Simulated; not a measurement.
# In32BiHO47: results and run times by method

The system is a supercell of composition In32BiHO47 with a charge of −1 per cell. A run at the HSE06 level (81 atoms, 1×1×1 shifted k mesh) needed 54 s, on one NVIDIA GB200 GPU and 8 threads of an Arm Neoverse V2. Every run below took under a minute.

Cell: 81 atoms, edges of 10.161 Å, angles of 90°, 12.95 Å³ per atom. Single points with forces, populations and analysis of states, computed with an electronic-structure code. Settings: a 1×1×1 shifted k mesh; spin-polarised; symmetry off. Hardware for each run: one NVIDIA GB200 GPU and 8 threads of an Arm Neoverse V2.

| Method | Basis | Gap (eV) | Largest force (eV/Å) | Net moment (μB) | Wall time |
| --- | --- | --- | --- | --- | --- |
| r²SCAN | PAW, 500 eV | 0.24 | 0.238 | 1.00 | 6.1 s |
| HSE06 | PAW, 420 eV | 0.41 | 0.447 | 1.00 | 54 s |

No ratio is drawn from the two times, since the runs differ in settings. At one k point in this cell, the results of HSE06 may be off.

The HSE06 run was launched with `dft run in.yaml --threads 8 --pin off --max-ram 118750MiB --runs-dir r --events-out ev --progress --plain --backend cuda --devices 0, --max-vram 170GiB`.

Times are wall-clock times, each measured once on a host shared with other jobs, which makes it rough. Other jobs may have used the GPU too. The program was a development build of December 2026, and later builds may differ in speed. With spin, its times can include a search for a lower state. Gaps lie between the cell's highest filled and lowest empty level on the k mesh. The results hold for the settings shown, and need not be converged.
